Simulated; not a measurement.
WMoS4: results and run times by method

The system is a crystal of composition WMoS4. A run at the HSE06 level (6 atoms, 8×4×4 k mesh) needed 2.1 min, on 4 threads of an Intel Xeon Platinum 8488C (Sapphire Rapids). Every run below took under five minutes.

Cell: 6 atoms, space group Pmm2, edges of 3.115, 5.395 and 6.495 Å, angles of 90°, 18.19 Å³ per atom. Single points with forces, stress and bands on a path, run with an electronic-structure code. Settings: plane waves to 420 eV with PAW; no spin polarisation.

Method         k mesh  Gap (eV)  Pressure (GPa)  Largest force (eV/Å)  Wall time  Hardware
PBEsol-D3(BJ)  10×6×4  1.04      0.0             0.001                 14 s       4 threads, Intel Xeon at 2.7 GHz
HSE06          8×4×4   1.73      3.8             0.258                 2.1 min    4 threads, Intel Xeon Platinum 8488C (Sapphire Rapids)

No ratio is drawn from the two times, since the runs differ in hardware and settings.

The HSE06 run was launched with:
    dft run input.yaml --threads 4 --pin off --max-ram 6144MiB --backend cpu --events-out ev --progress --plain --runs-dir out

Each time is the wall time of a single run on a host shared with other jobs, which makes it rough. The times of the program are those of a development build of December 2026. Gaps are read on the k mesh, which can miss the band edges. Results belong to these settings; their convergence is not shown here.
